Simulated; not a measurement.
# The cost of calculations on C2HO

C2HO has 4 atoms, and is taken here with a charge of −1 and with spin multiplicity 1. A geometry optimisation at the PBE0-D4/def2-TZVPD level (123 basis functions) took 24 s, on 2 threads of an Arm Neoverse V2.

Neighbour distances: C–O 1.39 to 1.74 Å, C–C 1.30 Å, C–H 1.09 Å. Single points, run with an electronic-structure code. Each run used 2 threads of an Intel Xeon at 2.5 GHz (Skylake/Cascade Lake).
- r²SCAN-D4 (def2-SVPD, 71 functions; no search from other starts): 2.0 s; energy −151.69109 hartree
- HF (STO-3G, 16 functions): 0.40 s; energy −148.85577 hartree

No cost ratio is given, since the runs differ in settings.

Neighbour distances at the start: C–O 1.40 to 1.74 Å, C–C 1.30 Å, C–H 1.09 Å. Geometry optimisation, computed with an electronic-structure code. Settings: def2-TZVPD (123 functions). PBE0-D4 took 24 s on 2 threads of an Arm Neoverse V2. Result: energy −151.89330 hartree.

The PBE0-D4/def2-TZVPD run was launched with `dft run in.yaml --threads 2 --pin off --events-out ev --progress --plain --max-ram 4352MiB`.

Times are wall-clock times, each measured once on a shared host, where other jobs can slow it. The program was a development build of December 2026, and later builds may differ in speed. Unless noted, its times include a search for a lower state from other starts. Results belong to these settings; their convergence is not shown here.
